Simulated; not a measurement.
# CH8AlNSi at 2 levels of theory: results, times and hardware

CH8AlNSi (SMILES [CH3][AlH][NH][SiH3]) has 12 atoms, and is taken here as neutral and with spin multiplicity 3, which need not be its ground state. A run at the PBE0/def2-TZVPD level (232 basis functions) took 64 s, on 2 threads of an Intel Xeon at 2.7 GHz. Every run below took under five minutes.

Neighbour distances include: Si–N 1.76 Å, Al–N 1.81 Å, Al–C 1.96 Å, Si–H 1.50 to 1.51 Å. Single point, run with an electronic-structure code. Settings: def2-TZVPD (232 functions); unrestricted. PBE0 took 64 s on 2 threads of an Intel Xeon at 2.7 GHz. Result: energy −629.14678 hartree.

Another geometry was used too. Neighbour distances include: Si–N 1.74 Å, Al–N 1.80 Å, Al–C 1.99 Å, Si–H 1.46 to 1.47 Å. Single point, run with an electronic-structure code. Settings: def2-SVP (104 functions); unrestricted; no search from other starts. r²SCAN-D4 took 3.3 s on 2 threads of an Intel Xeon at 2.7 GHz. Result: energy −629.10342 hartree.

The PBE0/def2-TZVPD run was launched with `dft run input.yaml --threads 2 --pin off --max-ram 4350MiB --events-out events.jsonl --progress --plain --runs-dir runs`.

Times are wall-clock times, each measured once on a host shared with other jobs, which makes it rough. The program was a development build of December 2026, and later builds may differ in speed. Unless noted, its times include a search for a lower state from other starts. Results belong to these settings; their convergence is not shown here.
